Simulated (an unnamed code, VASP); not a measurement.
# Timings for KAu2: PBE, r²SCAN and more

The system is a crystal of composition KAu2.

Cell: 3 atoms, space group P6/mmm, edges of 4.702, 4.702 and 4.643 Å, angles of 90°, 90° and 120°, 29.63 Å³ per atom. Single points with forces and stress, run with the unnamed code. Settings: plane waves to 420 eV with PAW; no spin polarisation. Each run used 1 thread of an Arm Neoverse V1.

| Method | k mesh | Gap (eV) | Pressure (GPa) | Wall time | Notes |
| --- | --- | --- | --- | --- | --- |
| PBE | 6×6×4 | none | −0.1 | 2.8 s |  |
| PBEsol | 12×12×10 | none | −2.6 | 51 s | also bands on a path, DOS, Bader charges, populations and fields on a grid |

No ratio is drawn from the two times, since the runs differ in settings.

Another cell: 3 atoms, space group P6/mmm, edges of 5.024, 5.024 and 3.285 Å, angles of 90°, 90° and 120°, 23.93 Å³ per atom. Single point with forces, stress and populations, run with VASP 6.6.1. Settings: plane waves to 550 eV with PAW (Au, K_sv); an 8×8×10 k mesh; noncollinear spin; r²SCAN+SOC. Result: pressure −1.2 GPa.

r²SCAN+SOC includes a first step with PBE.

Each step of the r²SCAN+SOC run was launched with `mpirun -np 1 vasp_ncl > vasp.out`.

Times are wall-clock times, each measured once on a host shared with other jobs, which makes it rough. The times of the unnamed code are those of a development build of December 2026. Results belong to these settings; their convergence is not shown here.
